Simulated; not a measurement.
# What HF and r²SCAN cost for C5H2ClFOS

C5H2ClFOS (SMILES Fc1occc(=S)c1Cl) has 11 atoms, and is taken here as neutral and with spin multiplicity 1. A run at the r²SCAN-D4/def2-SVP level (144 basis functions) finished in 2.5 s, on 4 threads of an Arm Neoverse V1. Every run below took under ten seconds.

Neighbour distances include: C–Cl 1.71 Å, C–S 1.64 Å, C–F 1.33 Å, C–O 1.34 to 1.35 Å. Single points, computed with an electronic-structure code. Each one ran with 4 threads of an Arm Neoverse V1.

| Method | Basis | Energy (hartree) | Wall time | Notes |
| --- | --- | --- | --- | --- |
| r²SCAN-D4 | def2-SVP (144 functions) | −1224.36924 | 2.5 s | no search from other starts |
| HF | STO-3G (55 functions) | −1207.74448 | 0.32 s |  |

No ratio is drawn from the two times, since the runs differ in settings.

The r²SCAN-D4/def2-SVP run was launched with `dft run input.yaml --threads 4 --pin off --max-ram 7830MiB --events-out events.jsonl --progress --plain --runs-dir runs`.

Each time is the wall time of a single run on a host shared with other jobs, which makes it rough. The program was a development build of December 2026, and later builds may differ in speed. Unless noted, its times include a search for a lower state from other starts. The results hold for the settings shown, and need not be converged.
